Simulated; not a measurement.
# What HF and r²SCAN cost for C4H4O2Se

C4H4O2Se (SMILES O=C=C1COC[Se]1) has 11 atoms, and is taken here as neutral and with spin multiplicity 1. A run at the r²SCAN-D4/def2-SVP level (136 basis functions) finished in 1.9 s, on 4 threads of an Arm Neoverse V1. Every run below took under ten seconds.

Neighbour distances: C–Se 1.94 to 2.02 Å, C–O 1.16 to 1.40 Å, C–C 1.29 to 1.52 Å, C–H 1.09 to 1.10 Å. Single points, computed with an electronic-structure code. Each run used 4 threads of an Arm Neoverse V1.

| Method | Basis | Energy (hartree) | Wall time | Notes |
| --- | --- | --- | --- | --- |
| r²SCAN-D4 | def2-SVP (136 functions) | −2706.08269 | 1.9 s | no search from other starts |
| HF | STO-3G (52 functions) | −2673.12899 | 0.26 s |  |

No ratio is drawn from the two times, since the runs differ in settings.

The r²SCAN-D4/def2-SVP run was launched with `dft run input.yaml --threads 4 --pin off --max-ram 7830MiB --events-out events.jsonl --progress --plain --runs-dir runs`.

Times are wall-clock times, each measured once on a host shared with other jobs, which makes it rough. The program was a development build of December 2026, and later builds may differ in speed. Unless noted, its times include a search for a lower state from other starts. The results hold for the settings shown, and need not be converged.
